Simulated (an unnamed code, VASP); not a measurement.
# How long does r²SCAN0 take for UPb3?

The system is a crystal of composition UPb3. A run at the r²SCAN0 level (4 atoms, 2×2×2 k mesh) took 64 min in VASP, with 1 MPI rank on an AMD EPYC 7R13 (Zen 3).

Cell: 4 atoms, space group Pm-3m, edges of 4.796 Å, angles of 90°, 27.57 Å³ per atom. Single points with fields on a grid, run with VASP 6.6.1. Settings: plane waves to 800 eV with PAW (Pb_d, U); no spin polarisation.
- r²SCAN (5×5×5 mesh): 6.6 min with 1 MPI rank on an Intel Xeon Platinum 8375C (Ice Lake); no gap, pressure −1.0 GPa
- r²SCAN0 (2×2×2 mesh): 64 min with 1 MPI rank on an AMD EPYC 7R13 (Zen 3); gap 1.00 eV, pressure 0.3 GPa

No cost ratio is given, since the runs differ in hardware and settings. The times of r²SCAN and r²SCAN0 include a first step with PBE, which took 2.1 min and 82 s.

Another cell: 4 atoms, space group Pm-3m, edges of 4.791 Å, angles of 90°, 27.49 Å³ per atom. Single point with forces and stress, computed with the unnamed code. Settings: plane waves to 420 eV with PAW; an 8×8×8 k mesh; no spin polarisation. PBEsol result: no gap, pressure −3.8 GPa.

Each step of the r²SCAN0 run was launched with `mpirun -np 1 vasp_std > vasp.out`.

Times are wall-clock times, each measured once on a shared host, where other jobs can slow it. The unnamed code was a development build of December 2026. Gaps are read on the k mesh, which can miss the band edges. Results belong to these settings; their convergence is not shown here.
